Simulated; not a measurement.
# What r²SCAN and CCSD(T) cost for C5H4BNS

C5H4BNS (SMILES Bc1ccsc1C#N) has 12 atoms, and is taken here as neutral and with spin multiplicity 1. A run at the CCSD(T)/def2-SVP level (136 basis functions) took 42 s, on 2 threads of an Arm Neoverse V2.

Neighbour distances include: C–S 1.73 to 1.74 Å, C–N 1.18 Å, C–C 1.38 to 1.44 Å, B–C 1.54 Å. Single points, computed with an electronic-structure code. Each run used 2 threads of an Arm Neoverse V2.

| Method | Basis | Energy (hartree) | Correlation energy (hartree) | Wall time | Notes |
| --- | --- | --- | --- | --- | --- |
| MP2 | def2-TZVPP (315 functions) | −669.63523 | −1.23888 | 18 s | 12 frozen orbitals |
| CCSD(T) | def2-SVP (136 functions) | −669.05553 | −1.10173 | 42 s | 12 frozen orbitals |

No ratio is drawn from the two times, since the runs differ in settings.

Another geometry was used too. Neighbour distances include: C–S 1.72 to 1.73 Å, C–N 1.15 Å, C–C 1.36 to 1.42 Å, B–C 1.54 Å. Single point, computed with an electronic-structure code. Settings: def2-SVP (136 functions); no search from other starts. r²SCAN-D4 took 3.0 s on 2 threads of an Arm Neoverse V2. Result: energy −670.17270 hartree, HOMO–LUMO gap 3.43 eV.

The CCSD(T)/def2-SVP run was launched with `dft run input.yaml --threads 2 --pin off --max-ram 5220MiB --events-out events.jsonl --progress --plain --runs-dir runs`.

Each time is the wall time of a single run on a host shared with other jobs, which makes it rough. The program was a development build of December 2026, and later builds may differ in speed. Unless noted, its times include a search for a lower state from other starts. Results belong to these settings; their convergence is not shown here.
